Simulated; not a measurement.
How long does CCSD(T) take for C2H6FO2Sc?

C2H6FO2Sc (SMILES C[O][Sc]([F])[O]C) has 12 atoms, and is taken here as neutral and with spin multiplicity 1. A run at the CCSD(T)/def2-SVP level (131 basis functions) took 26 s, on 4 threads of an Arm Neoverse V2. Every run below took under a minute.

Neighbour distances: Sc–F 1.86 Å, Sc–O 1.86 Å, C–O 1.39 Å, C–H 1.10 Å. Single points, run with an electronic-structure code. Each one ran with 4 threads of an Arm Neoverse V2.

Method        Basis                       Energy (hartree)  Correlation energy (hartree)  HOMO–LUMO gap (eV)  Dipole (D)  Wall time  Notes
BLYP-D4       def2-TZVPP (303 functions)  −1091.12966       –                             3.57                –           3.9 s
revPBE-D4     def2-TZVPP (303 functions)  −1090.97465       –                             3.74                –           3.8 s
B97M-V        def2-TZVPP (303 functions)  −1090.88276       –                             4.22                –           18 s
r²SCAN-D4     def2-TZVPP (303 functions)  −1090.96748       –                             4.33                2.42        9.0 s      also forces
CAM-B3LYP-D4  def2-TZVPP (303 functions)  −1091.08746       –                             8.32                –           6.5 s
HSE06-D4      def2-TZVPP (303 functions)  −1090.59484       –                             5.32                –           6.0 s
PBE0-D4       def2-TZVPP (303 functions)  −1090.61934       –                             6.09                –           5.5 s
B2PLYP        def2-TZVPP (303 functions)  −1090.78206       –                             –                   –           11 s       10 frozen orbitals
MP2           def2-TZVPP (303 functions)  −1089.88134       −1.37594                      –                   –           7.0 s      10 frozen orbitals
RPA@PBE       def2-TZVPP (303 functions)  −1090.55709       −2.16321                      –                   –           13 s       10 frozen orbitals
CCSD(T)       def2-SVP (131 functions)    −1089.14673       −1.13642                      –                   –           26 s       10 frozen orbitals

On like hardware and at like settings, B2PLYP/def2-TZVPP took about 2.8 times as long as BLYP-D4/def2-TZVPP, MP2/def2-TZVPP about 1.8 times and RPA@PBE/def2-TZVPP about 3.2 times. No ratio to BLYP-D4/def2-TZVPP is drawn for r²SCAN-D4/def2-TZVPP or CCSD(T)/def2-SVP, since the runs differ in settings.

The CCSD(T)/def2-SVP run was launched with:
    dft run in.yaml --threads 4 --pin off --events-out ev --progress --plain --max-ram 11315MiB

Times are wall-clock times, each measured once on a host shared with other jobs, which makes it rough. The program was a development build of December 2026, and later builds may differ in speed. Unless noted, its times include a search for a lower state from other starts. Results belong to these settings; their convergence is not shown here.
